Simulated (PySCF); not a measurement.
How long does MP2 take for C4H7Si?

C4H7Si (SMILES [SiH2-]C1C=CC1) has 12 atoms, and is taken here with a charge of −1 and with spin multiplicity 1. A run at the MP2/6-311G** level (140 basis functions) finished in 78 s in PySCF, on 1 thread of an Intel Xeon at 2.7 GHz.

Neighbour distances: Si–C 1.92 Å, C–C 1.34 to 1.54 Å, Si–H 1.48 to 1.49 Å, C–H 1.08 to 1.10 Å. Single points with forces, run with PySCF 2.14.0. Each run used 1 thread of an Intel Xeon at 2.7 GHz.

Method  Basis                     Energy (hartree)  Correlation energy (hartree)  HOMO–LUMO gap (eV)  Wall time  Notes
HF      def2-SVP (109 functions)  −444.15579        –                             9.81                17 s
B3LYP   6-31G* (93 functions)     −446.04092        –                             3.89                52 s       Cartesian functions
PBE0    def2-SVP (109 functions)  −445.52615        –                             4.00                57 s
MP2     6-311G** (140 functions)  −445.09025        −0.68434                      –                   78 s       9 frozen orbitals

At the same numerical settings on the same kind of machine, PBE0/def2-SVP took about 3.4 times as long as HF/def2-SVP. No ratio to HF/def2-SVP is drawn for B3LYP/6-31G* or MP2/6-311G**, since the runs differ in settings. The highest filled level lies above zero in at least one run, where the extra charge is then held only by the finite basis.

The MP2/6-311G** run was launched with:
    OMP_NUM_THREADS=1 python calc.py

Times are wall-clock times, each measured once on a shared host, where other jobs can slow it. Results belong to these settings; their convergence is not shown here.
